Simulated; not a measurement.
# How long does CCSD(T) take for C2H8N2OSi2?

C2H8N2OSi2 (SMILES C[Si](N)(C#N)O[SiH3]) has 15 atoms, and is taken here as neutral and with spin multiplicity 1. A run at the CCSD(T)/def2-SVP level (146 basis functions) took 31 s, on 4 threads of an Arm Neoverse V1. Every run below took under a minute.

Neighbour distances include: Si–O 1.65 to 1.66 Å, Si–N 1.71 Å, Si–C 1.85 to 1.87 Å, C–N 1.16 Å. Single points, run with an electronic-structure code. Each run used 4 threads of an Arm Neoverse V1.

| Method | Basis | Energy (hartree) | Correlation energy (hartree) | Wall time | Notes |
| --- | --- | --- | --- | --- | --- |
| MP2 | def2-TZVPP (351 functions) | −843.51574 | −1.19898 | 11 s | 15 frozen orbitals |
| CCSD(T) | def2-SVP (146 functions) | −842.83394 | −1.05284 | 31 s | 15 frozen orbitals |

No ratio is drawn from the two times, since the runs differ in settings.

Another geometry was used too. Neighbour distances include: Si–O 1.62 Å, Si–N 1.72 Å, Si–C 1.88 to 1.89 Å, C–N 1.15 Å. Single point, computed with an electronic-structure code. Settings: def2-SVP (146 functions); no search from other starts. r²SCAN-D4 took 2.6 s on 4 threads of an Arm Neoverse V1. Result: energy −844.27248 hartree.

The CCSD(T)/def2-SVP run was launched with `dft run input.yaml --threads 4 --pin off --max-ram 7830MiB --events-out events.jsonl --progress --plain --runs-dir runs`.

Times are wall-clock times, each measured once on a host shared with other jobs, which makes it rough. The times of the program are those of a development build of December 2026. Unless noted, its times include a search for a lower state from other starts. The results hold for the settings shown, and need not be converged.
